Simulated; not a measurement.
How long does CCSD(T) take for YSi2NH8O2?

YSi2NH8O2 has 14 atoms, and is taken here with a charge of +1 and with spin multiplicity 2. A run at the CCSD(T)/def2-TZVPP level (345 basis functions) took 89 s, on one NVIDIA H100 GPU and 2 threads of an AMD EPYC 7R13 (Zen 3).

Neighbour distances include: Y–Si 3.68 Å, Y–O 2.06 Å, Y–N 2.14 Å, Si–O 1.62 Å. Single points, computed with an electronic-structure code. Settings: unrestricted; core potential. Each one ran with one NVIDIA H100 GPU and 2 threads of an AMD EPYC 7R13 (Zen 3).

Method     Basis                       Energy (hartree)  Correlation energy (hartree)  Wall time  Notes
PBE-D4     def2-TZVPP (345 functions)  −826.83898        –                             14 s
r²SCAN-D4  def2-TZVPP (345 functions)  −827.22587        –                             17 s
B3LYP-D4   def2-TZVPP (345 functions)  −827.43860        –                             17 s
PBE0-D4    def2-TZVPP (345 functions)  −826.86983        –                             12 s
ωB97M-V    def2-TZVPP (345 functions)  −827.15016        –                             10 s
B2PLYP     def2-TZVPP (345 functions)  −826.89102        –                             8.5 s      13 frozen orbitals
MP2        def2-QZVPP (632 functions)  −825.98896        −1.26059                      11 s       13 frozen orbitals
CCSD(T)    def2-TZVPP (345 functions)  −825.93453        −1.23975                      89 s       13 frozen orbitals

No ratio to PBE-D4/def2-TZVPP is drawn for the higher levels, because of different settings or searches for a lower state.

The CCSD(T)/def2-TZVPP run was launched with:
    dft run in.yaml --threads 2 --pin off --events-out ev --progress --plain --max-ram 22528MiB --backend cuda --devices 0, --max-vram 18GiB

Each time is the wall time of a single run on a host shared with other jobs, which makes it rough. Other jobs may have used the GPU too. The program was a development build of December 2026, and later builds may differ in speed. Unless noted, its times include a search for a lower state from other starts. The results hold for the settings shown, and need not be converged.
